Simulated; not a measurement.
# ZnAl2Se4 at 6 levels of theory: results, times and hardware

The system is a crystal of composition ZnAl2Se4. A run at the HSE06 level (7 atoms, 4×4×4 k mesh) took 2.9 min, on one NVIDIA H100 GPU and 2 threads of an AMD EPYC 7R13 (Zen 3). Every run below took under five minutes.

Cell: 7 atoms, space group I-4, edges of 6.726 Å, angles of 131.1°, 131.1° and 71.7°, 24.18 Å³ per atom. Single points with forces, stress and bands on a path, run with an electronic-structure code. Settings: no spin polarisation.

| Method | Basis | k mesh | Gap (eV) | Pressure (GPa) | Largest force (eV/Å) | Wall time | Hardware | Notes |
| --- | --- | --- | --- | --- | --- | --- | --- | --- |
| PBE | PAW, 420 eV | 6×6×6 | 2.28 | 1.8 | 0.198 | 30 s | 2 threads, AMD EPYC 7R13 (Zen 3) |  |
| r²SCAN | PAW, 500 eV | 6×6×6 | 2.87 | 0.0 | 0.001 | 34 s | 2 threads, AMD EPYC 7R13 (Zen 3) |  |
| HSE06 | PAW, 420 eV | 4×4×4 | 3.30 | 0.3 | 0.084 | 2.9 min | 1 × NVIDIA H100 + 2 threads, AMD EPYC 7R13 (Zen 3) |  |
| PBE0 | PAW, 420 eV | 4×4×4 | 3.95 | 0.2 | 0.077 | 4.4 min | 1 × NVIDIA H100 + 2 threads, AMD EPYC 7R13 (Zen 3) | also fields on a grid |
| r²SCANh | PAW, 500 eV | 4×4×4 | 3.44 | −0.3 | 0.053 | 2.0 min | 1 × NVIDIA H100 + 2 threads, AMD EPYC 7R13 (Zen 3) | also fields on a grid |

No ratio to PBE is drawn for the higher levels, since the runs differ in hardware or settings.

Starting cell: 7 atoms, space group I-4, edges of 6.782 Å, angles of 131°, 131° and 71.8°, 24.83 Å³ per atom. Relaxations of cell and atoms, run with an electronic-structure code. Settings: a 6×6×6 k mesh; no spin polarisation. Hardware for each run: 2 threads of an AMD EPYC 7R13 (Zen 3).

| Method | Basis | Relaxed volume (Å³/atom) | Gap (eV) | Wall time | Notes |
| --- | --- | --- | --- | --- | --- |
| LDA | PAW, 420 eV | 22.76 | 2.22 | 58 s |  |
| r²SCAN | PAW, 500 eV | 24.18 | 2.87 | 2.3 min | also fields on a grid |

No cost ratio is given, since the runs differ in settings.

The r²SCAN (relaxation) run was launched with `dft run input.yaml --threads 2 --pin off --max-ram 29491MiB --backend cpu --events-out ev --progress --plain --runs-dir out`.

Each time is the wall time of a single run on a shared host, where other jobs can slow it. Other jobs may have used the GPU too. The program was a development build of December 2026, and later builds may differ in speed. Gaps are read on the k mesh, which can miss the band edges. The results hold for the settings shown, and need not be converged.
